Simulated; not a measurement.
# Timings for C5H10B2O: r²SCAN, CCSD(T) and more

C5H10B2O (SMILES BOBC1CC=CC1) has 18 atoms, and is taken here as neutral and with spin multiplicity 1. A run at the CCSD(T)/def2-SVP level (162 basis functions) took 59 s, on 4 threads of an Arm Neoverse V1.

Neighbour distances include: B–O 1.33 to 1.34 Å, C–C 1.34 to 1.57 Å, B–C 1.57 Å, C–H 1.09 to 1.11 Å. Single points, run with an electronic-structure code. Hardware for each run: 4 threads of an Arm Neoverse V1.
- MP2 (def2-TZVPP, 388 functions; 8 frozen orbitals): 14 s; energy −320.81924 hartree, correlation energy −1.25124 hartree
- CCSD(T) (def2-SVP, 162 functions; 8 frozen orbitals): 59 s; energy −320.35258 hartree, correlation energy −1.13727 hartree

No ratio is drawn from the two times, since the runs differ in settings.

Another geometry was used too. Neighbour distances include: B–O 1.30 Å, C–C 1.32 to 1.55 Å, B–C 1.61 Å, C–H 1.08 to 1.10 Å. Single point, computed with an electronic-structure code. Settings: def2-SVP (162 functions); no search from other starts. r²SCAN-D4 took 2.4 s on 4 threads of an Arm Neoverse V1. Result: energy −321.08200 hartree.

The CCSD(T)/def2-SVP run was launched with `dft run input.yaml --threads 4 --pin off --max-ram 7830MiB --events-out events.jsonl --progress --plain --runs-dir runs`.

Times are wall-clock times, each measured once on a host shared with other jobs, which makes it rough. The program was a development build of December 2026, and later builds may differ in speed. Unless noted, its times include a search for a lower state from other starts. Results belong to these settings; their convergence is not shown here.
